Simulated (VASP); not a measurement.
How long does r²SCAN take for Cl?

The system is a crystal of composition Cl. A run at the r²SCAN level (16 atoms, 3×3×4 k mesh) finished in 99 min in VASP, with 1 MPI rank on an AMD EPYC 7R43 (Zen 3).

Cell: 16 atoms, space group P4_2/ncm, edges of 10.816, 10.816 and 8.780 Å, angles of 90°, 64.19 Å³ per atom. Single points with forces, stress and field gradients, computed with VASP 6.6.1. Settings: plane waves to 520 eV with PAW (Cl); a 3×3×4 k mesh; no spin polarisation.

Method  Gap (eV)  Pressure (GPa)  Largest force (eV/Å)  Wall time  Hardware
PBE     2.55      0.3             0.253                 15 min     1 MPI rank, Intel Xeon Platinum 8488C (Sapphire Rapids)
r²SCAN  2.93      0.0             0.008                 99 min     1 MPI rank, AMD EPYC 7R43 (Zen 3)

No ratio is drawn from the two times, since the runs differ in hardware. From PBE to r²SCAN the gap goes from 2.55 to 2.93 eV. The time of r²SCAN includes a first step with PBE, which took 12 min.

Each step of the r²SCAN run was launched with:
    mpirun -np 1 vasp_std > vasp.out

Times are wall-clock times, each measured once on a shared host, where other jobs can slow it. Gaps are read on the k mesh, which can miss the band edges. The results hold for the settings shown, and need not be converged.
